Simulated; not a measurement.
# The cost of calculations on C6H10FO

C6H10FO (SMILES CC=C[C+](CF)OC) has 18 atoms, and is taken here with a charge of +1 and with spin multiplicity 1. A run at the CCSD(T)/def2-SVP level (162 basis functions) took 66 s, on 4 threads of an Arm Neoverse V1. Every run below took under five minutes.

Neighbour distances: C–F 1.35 Å, C–O 1.29 to 1.45 Å, C–C 1.37 to 1.50 Å, C–H 1.09 to 1.11 Å. Single points, run with an electronic-structure code. Hardware for each run: 4 threads of an Arm Neoverse V1.
- MP2 (def2-TZVPP, 388 functions; 8 frozen orbitals): 12 s; energy −408.66633 hartree, correlation energy −1.44637 hartree
- CCSD(T) (def2-SVP, 162 functions; 8 frozen orbitals): 66 s; energy −408.01992 hartree, correlation energy −1.27301 hartree

No ratio is drawn from the two times, since the runs differ in settings.

Another geometry was used too. Neighbour distances: C–F 1.36 Å, C–O 1.28 to 1.43 Å, C–C 1.36 to 1.50 Å, C–H 1.08 to 1.10 Å. Single point, run with an electronic-structure code. Settings: def2-SVP (162 functions); no search from other starts. r²SCAN-D4 took 2.1 s on 4 threads of an Arm Neoverse V1. Result: energy −408.89033 hartree.

The CCSD(T)/def2-SVP run was launched with `dft run input.yaml --threads 4 --pin off --max-ram 7830MiB --events-out events.jsonl --progress --plain --runs-dir runs`.

Times are wall-clock times, each measured once on a host shared with other jobs, which makes it rough. The program was a development build of December 2026, and later builds may differ in speed. Unless noted, its times include a search for a lower state from other starts. The results hold for the settings shown, and need not be converged.
